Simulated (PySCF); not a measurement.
How long does PBE0 take for C5H14Ge?

C5H14Ge (SMILES CCC(C)[CH2][GeH3]) has 20 atoms, and is taken here as neutral and with spin multiplicity 1. An NMR calculation at the PBE0/pcSseg-1 level (196 basis functions) needed 36 s in PySCF, on 1 thread of an Intel Xeon Platinum 8488C (Sapphire Rapids).

Neighbour distances: Ge–C 1.97 Å, C–C 1.52 to 1.53 Å, Ge–H 1.50 Å, C–H 1.09 to 1.10 Å. NMR calculations, run with PySCF 2.14.0 (with in-house routines). Settings: pcSseg-1 (196 functions); density fitting.

Method  Mean C shielding (ppm)  Mean H shielding (ppm)  HOMO–LUMO gap (eV)  Wall time  Hardware                                               Notes
LDA     154.4                   29.56                   7.27                18 s       1 thread, Arm Neoverse V2                              continuum solvent, cyclohexane
PBE0    159.8                   30.14                   9.47                36 s       1 thread, Intel Xeon Platinum 8488C (Sapphire Rapids)  also field gradients

No ratio is drawn from the two times, since the runs differ in hardware and settings.

Times are wall-clock times, each measured once on a shared host, where other jobs can slow it. Results belong to these settings; their convergence is not shown here.
